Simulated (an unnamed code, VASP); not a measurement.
# How long does PBE0 take for Sc?

The system is a crystal of composition Sc. A run at the PBE0 level (1 atom, 5×5×5 k mesh) needed 3.8 min in VASP, with 1 MPI rank on an Intel Xeon Platinum 8259CL (Cascade Lake).

Cell: 1 atom, space group Fm-3m, edges of 3.196 Å, angles of 60°, 23.09 Å³ per atom. Single points, run with VASP 6.6.1. Settings: plane waves to 520 eV with PAW (Sc_sv); no spin polarisation. Each one ran with 1 MPI rank on an Intel Xeon Platinum 8259CL (Cascade Lake).
- PBE (7×7×7 mesh): 7.8 s; no gap, pressure 3.7 GPa
- r²SCAN (8×8×8 mesh): 56 s; no gap, pressure 5.2 GPa
- PBE0 (5×5×5 mesh): 3.8 min; no gap, pressure 6.3 GPa

No ratio to PBE is drawn for r²SCAN or PBE0, since the runs differ in settings. The times of r²SCAN and PBE0 include a first step with PBE, which took 9.7 s and 2.8 s.

The starting cell is the same as above. Relaxations of cell and atoms, run with the unnamed code. Settings: a 10×10×10 k mesh; no spin polarisation. Each run used 2 threads of an Arm Neoverse V1.
- BLYP (plane waves to 420 eV with PAW; also fields on a grid): relaxed volume 24.97 Å³/atom, no gap
- r²SCAN (plane waves to 500 eV with PAW): relaxed volume 25.12 Å³/atom, no gap

Each step of the PBE0 run was launched with `mpirun -np 1 vasp_std > vasp.out`.

Each time is the wall time of a single run on a host shared with other jobs, which makes it rough. The unnamed code was a development build of December 2026. The 5×5×5 mesh is coarse, and a denser one would cost more. Results belong to these settings; their convergence is not shown here.
